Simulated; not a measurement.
# What LDA and CCSD(T) cost for B2SiH6O

B2SiH6O (SMILES BOB[SiH3]) has 10 atoms, and is taken here as neutral and with spin multiplicity 1. A run at the CCSD(T)/def2-TZVPP level (219 basis functions) needed 78 s, on 2 threads of an Arm Neoverse V1. Every run below took under five minutes.

Neighbour distances: B–Si 2.03 Å, B–O 1.37 Å, Si–H 1.49 Å, B–H 1.20 Å. Single points, computed with an electronic-structure code. Each one ran with 2 threads of an Arm Neoverse V1.

| Method | Basis | Energy (hartree) | Correlation energy (hartree) | HOMO–LUMO gap (eV) | Dipole (D) | Wall time | Notes |
| --- | --- | --- | --- | --- | --- | --- | --- |
| LDA | def2-TZVPP (219 functions) | −415.78911 | – | 3.49 | – | 1.4 s |  |
| BLYP-D4 | def2-TZVPP (219 functions) | −418.07975 | – | 3.78 | – | 2.4 s |  |
| B97M-V | def2-TZVPP (219 functions) | −418.04025 | – | 4.34 | – | 11 s |  |
| r²SCAN-D4 | def2-TZVPP (219 functions) | −418.01178 | – | 4.32 | 0.65 | 6.0 s | also forces |
| HSE06-D4 | def2-TZVPP (219 functions) | −417.82224 | – | 5.24 | – | 3.4 s |  |
| PBE0-D4 | def2-TZVPP (219 functions) | −417.83700 | – | 6.03 | – | 3.2 s |  |
| r²SCAN0-D4 | def2-TZVPP (219 functions) | −417.99803 | – | 6.40 | – | 5.0 s |  |
| B2PLYP | def2-TZVPP (219 functions) | −417.89179 | – | – | – | 6.0 s | 8 frozen orbitals |
| MP2 | def2-QZVPP (421 functions) | −417.38479 | −0.59828 | – | – | 22 s | 8 frozen orbitals |
| RPA@PBE | def2-TZVPP (219 functions) | −417.72185 | −0.99966 | – | – | 5.5 s | 8 frozen orbitals |
| CCSD(T) | def2-TZVPP (219 functions) | −417.39883 | −0.62779 | – | – | 78 s | 8 frozen orbitals |

At the same numerical settings on the same kind of machine, B2PLYP/def2-TZVPP took about 4.5 times as long as LDA/def2-TZVPP, RPA@PBE/def2-TZVPP about 4.1 times and CCSD(T)/def2-TZVPP about 57 times. No ratio to LDA/def2-TZVPP is drawn for r²SCAN-D4/def2-TZVPP or MP2/def2-QZVPP, since the runs differ in settings.

The CCSD(T)/def2-TZVPP run was launched with `dft run in.yaml --threads 2 --pin off --events-out ev --progress --plain --max-ram 4352MiB`.

Each time is the wall time of a single run on a shared host, where other jobs can slow it. The times of the program are those of a development build of December 2026. Unless noted, its times include a search for a lower state from other starts. Results belong to these settings; their convergence is not shown here.
